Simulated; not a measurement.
# What PBE and CCSD(T) cost for C2H4BN

C2H4BN has 8 atoms, and is taken here as neutral and with spin multiplicity 1. A run at the CCSD(T)/def2-TZVPP level (180 basis functions) needed 23 s, on 2 threads of a virtual AMD Turin. Every run below took under a minute.

Neighbour distances include: C–N 1.33 Å, C–C 1.36 Å, B–C 1.45 to 1.48 Å, N–H 1.00 Å. Single points, run with an electronic-structure code. Settings: def2-TZVPP (180 functions). Each run used 2 threads of a virtual AMD Turin.
- PBE-D4: 1.2 s; energy −158.02534 hartree
- r²SCAN-D4: 1.8 s; energy −158.13637 hartree
- B3LYP-D4: 1.3 s; energy −158.24750 hartree
- PBE0-D4: 1.3 s; energy −158.04125 hartree, HOMO–LUMO gap 7.84 eV
- ωB97M-V: 4.7 s; energy −158.16453 hartree
- CCSD(T) (4 frozen orbitals): 23 s; energy −157.87487 hartree, correlation energy −0.66344 hartree

At the same numerical settings on the same kind of machine, r²SCAN-D4 took about 1.5 times as long as PBE-D4, ωB97M-V about 3.9 times and CCSD(T) about 19 times.

The CCSD(T) run was launched with `dft run in.yaml --threads 2 --pin off --events-out ev --progress --plain --max-ram 4352MiB`.

Each time is the wall time of a single run on a shared host, where other jobs can slow it. The times of the program are those of a development build of December 2026. Unless noted, its times include a search for a lower state from other starts. Results belong to these settings; their convergence is not shown here.
